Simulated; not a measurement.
# What PBE and CCSDT(Q) cost for Al2O

Al2O has 3 atoms, and is taken here as neutral and with spin multiplicity 1. A run at the CCSDT(Q)/cc-pVTZ level (98 basis functions) needed 17 s, on one NVIDIA H100 GPU and 2 threads of an AMD EPYC 7R13 (Zen 3). Every run below took under a minute.

Neighbour distances: Al–Al 2.55 Å, Al–O 1.61 Å. Single points, computed with an electronic-structure code.

| Method | Basis | Energy (hartree) | Correlation energy (hartree) | Wall time | Hardware | Notes |
| --- | --- | --- | --- | --- | --- | --- |
| PBE | cc-pVTZ (98 functions) | −559.74242 | – | 11 s | 1 thread, AMD EPYC 7R13 (Zen 3) | unrestricted |
| B97M-V | cc-pVTZ (98 functions) | −559.94153 | – | 27 s | 1 thread, AMD EPYC 7R13 (Zen 3) | unrestricted |
| r²SCAN | cc-pVTZ (98 functions) | −559.98761 | – | 25 s | 1 thread, AMD EPYC 7R13 (Zen 3) | unrestricted |
| HF | cc-pVTZ (98 functions) | −558.69100 | – | 17 s | 1 thread, AMD EPYC 7R13 (Zen 3) | unrestricted |
| B3LYP | cc-pVTZ (98 functions) | −560.12632 | – | 3.7 s | 1 thread, AMD EPYC 7R13 (Zen 3) | unrestricted |
| PBE0 | cc-pVTZ (98 functions) | −559.77042 | – | 7.0 s | 1 thread, AMD EPYC 7R13 (Zen 3) | unrestricted |
| ωB97M-V | cc-pVTZ (98 functions) | −560.03761 | – | 9.5 s | 1 thread, AMD EPYC 7R13 (Zen 3) | unrestricted |
| B2PLYP | cc-pVTZ (98 functions) | −559.81372 | – | 13 s | 1 thread, AMD EPYC 7R13 (Zen 3) | 11 frozen orbitals; unrestricted |
| MP2 | def2-SVPD (71 functions) | −558.74099 | −0.31275 | 1.3 s | 1 thread, Arm Neoverse V1 | 11 frozen orbitals; also forces |
| RPA@PBE | cc-pVTZ (98 functions) | −559.25832 | −0.61410 | 17 s | 1 thread, AMD EPYC 7R13 (Zen 3) | 11 frozen orbitals; unrestricted |
| CCSD(T) | cc-pVTZ (98 functions) | −559.08873 | −0.39772 | 52 s | 1 × NVIDIA H100 + 2 threads, AMD EPYC 7R13 (Zen 3) | 11 frozen orbitals; unrestricted |
| CCSDT | 6-31G (35 functions) | −558.79916 | −0.23672 | 22 s | 1 thread, Arm Neoverse V1 | 11 frozen orbitals; unrestricted |
| CCSDT(Q) | cc-pVTZ (98 functions) | −559.09257 | −0.40501 | 17 s | 1 × NVIDIA H100 + 2 threads, AMD EPYC 7R13 (Zen 3) | 11 frozen orbitals |

No ratio to PBE/cc-pVTZ is drawn for the higher levels, because of different hardware or settings or searches for a lower state. ⟨S²⟩ of the unrestricted determinant reaches 0.47, against 0.00 for a pure spin state. The T1 diagnostic reaches 0.095, so coupled cluster is less dependable here than usual.

The CCSDT(Q)/cc-pVTZ run was launched with `dft run in.yaml --threads 2 --pin off --events-out ev --progress --plain --max-ram 24576MiB --backend cuda --devices 0, --max-vram 18GiB`.

Times are wall-clock times, each measured once on a shared host, where other jobs can slow it. Other jobs may have used the GPU too. The program was a development build of December 2026, and later builds may differ in speed. Unless noted, its times include a search for a lower state from other starts. Results belong to these settings; their convergence is not shown here.
